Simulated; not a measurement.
# What BLYP and CCSD(T) cost for GaSiNH6S

GaSiNH6S (SMILES [NH2][Ga]([SiH3])[SH]) has 10 atoms, and is taken here as neutral and with spin multiplicity 1. A run at the CCSD(T)/def2-TZVPP level (247 basis functions) took 2.4 min, on 4 threads of an Arm Neoverse V2. Every run below took under five minutes.

Neighbour distances include: Ga–S 2.21 Å, Ga–Si 2.39 Å, Ga–N 1.81 Å, S–H 1.34 Å. Single points, computed with an electronic-structure code. Each one ran with 4 threads of an Arm Neoverse V2.

| Method | Basis | Energy (hartree) | Correlation energy (hartree) | HOMO–LUMO gap (eV) | Dipole (D) | Wall time | Notes |
| --- | --- | --- | --- | --- | --- | --- | --- |
| BLYP-D4 | def2-TZVPP (247 functions) | −2671.06443 | – | 4.14 | – | 2.2 s |  |
| revPBE-D4 | def2-TZVPP (247 functions) | −2670.73922 | – | 4.22 | – | 2.1 s |  |
| B97M-V | def2-TZVPP (247 functions) | −2670.45500 | – | 4.57 | – | 11 s |  |
| r²SCAN-D4 | def2-TZVPP (247 functions) | −2670.91641 | – | 4.62 | 2.16 | 5.5 s | also forces |
| HSE06-D4 | def2-TZVPP (247 functions) | −2670.41811 | – | 5.41 | – | 3.9 s |  |
| PBE0-D4 | def2-TZVPP (247 functions) | −2670.43634 | – | 6.18 | – | 3.6 s |  |
| r²SCANh-D4 | def2-TZVPP (247 functions) | −2670.89923 | – | 5.35 | – | 6.0 s |  |
| PBE-QIDH | def2-TZVPP (247 functions) | −2669.91479 | – | – | – | 5.5 s | 20 frozen orbitals |
| MP2 | def2-QZVPP (466 functions) | −2668.87044 | −1.03824 | – | – | 21 s | 20 frozen orbitals |
| RPA@PBE | def2-TZVPP (247 functions) | −2668.95706 | −1.25927 | – | – | 6.0 s | 20 frozen orbitals |
| CCSD(T) | def2-TZVPP (247 functions) | −2668.59532 | −0.82627 | – | – | 2.4 min | 20 frozen orbitals |

At the same numerical settings on the same kind of machine, PBE-QIDH/def2-TZVPP took about 2.6 times as long as BLYP-D4/def2-TZVPP, RPA@PBE/def2-TZVPP about 2.8 times and CCSD(T)/def2-TZVPP about 67 times. No ratio to BLYP-D4/def2-TZVPP is drawn for r²SCAN-D4/def2-TZVPP or MP2/def2-QZVPP, since the runs differ in settings.

The CCSD(T)/def2-TZVPP run was launched with `dft run in.yaml --threads 4 --pin off --events-out ev --progress --plain --max-ram 10444MiB`.

Times are wall-clock times, each measured once on a host shared with other jobs, which makes it rough. The times of the program are those of a development build of December 2026. Unless noted, its times include a search for a lower state from other starts. Results belong to these settings; their convergence is not shown here.
